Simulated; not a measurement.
# Timings for C5H11ClSi: HF and r²SCAN

C5H11ClSi (SMILES [SiH3]CCC1(Cl)CC1) has 18 atoms, and is taken here as neutral and with spin multiplicity 1. A run at the r²SCAN-D4/def2-SVP level (161 basis functions) took 3.3 s, on 4 threads of an Arm Neoverse V1.

Neighbour distances include: C–Cl 1.77 Å, Si–C 1.90 Å, C–C 1.50 to 1.53 Å, Si–H 1.46 to 1.47 Å. Single points, run with an electronic-structure code. Each one ran with 4 threads of an Arm Neoverse V1.

| Method | Basis | Energy (hartree) | Wall time | Notes |
| --- | --- | --- | --- | --- |
| r²SCAN-D4 | def2-SVP (161 functions) | −946.25811 | 3.3 s | no search from other starts |
| HF | STO-3G (54 functions) | −933.60651 | 0.24 s |  |

No cost ratio is given, since the runs differ in settings.

The r²SCAN-D4/def2-SVP run was launched with `dft run input.yaml --threads 4 --pin off --max-ram 7830MiB --events-out events.jsonl --progress --plain --runs-dir runs`.

Times are wall-clock times, each measured once on a host shared with other jobs, which makes it rough. The times of the program are those of a development build of December 2026. Unless noted, its times include a search for a lower state from other starts. The results hold for the settings shown, and need not be converged.
